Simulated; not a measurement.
# How long does r²SCAN take for KHgI3?

The system is a crystal of composition KHgI3. A run at the r²SCAN level (10 atoms, 4×4×4 k mesh) finished in 81 s, on 1 thread of an Intel Xeon Gold 6455B (Sapphire Rapids). Every run below took under five minutes.

Cell: 10 atoms, space group P-42_1m, edges of 7.102, 7.102 and 10.638 Å, angles of 90°, 53.66 Å³ per atom. Single points with forces and stress, computed with an electronic-structure code. Settings: no spin polarisation. Hardware for each run: 1 thread of an Intel Xeon Gold 6455B (Sapphire Rapids).

| Method | Basis | k mesh | Gap (eV) | Pressure (GPa) | Largest force (eV/Å) | Wall time |
| --- | --- | --- | --- | --- | --- | --- |
| PBE | PAW, 420 eV | 2×2×2 | 1.96 | 0.0 | 0.009 | 9.0 s |
| r²SCAN | PAW, 500 eV | 4×4×4 | 2.29 | −0.5 | 0.143 | 81 s |

No cost ratio is given, since the runs differ in settings.

The r²SCAN run was launched with `dft run input.yaml --threads 1 --pin off --max-ram 2560MiB --backend cpu --events-out ev --progress --plain --runs-dir out`.

Each time is the wall time of a single run on a shared host, where other jobs can slow it. The times of the program are those of a development build of December 2026. Gaps are read on the k mesh, which can miss the band edges. Results belong to these settings; their convergence is not shown here.
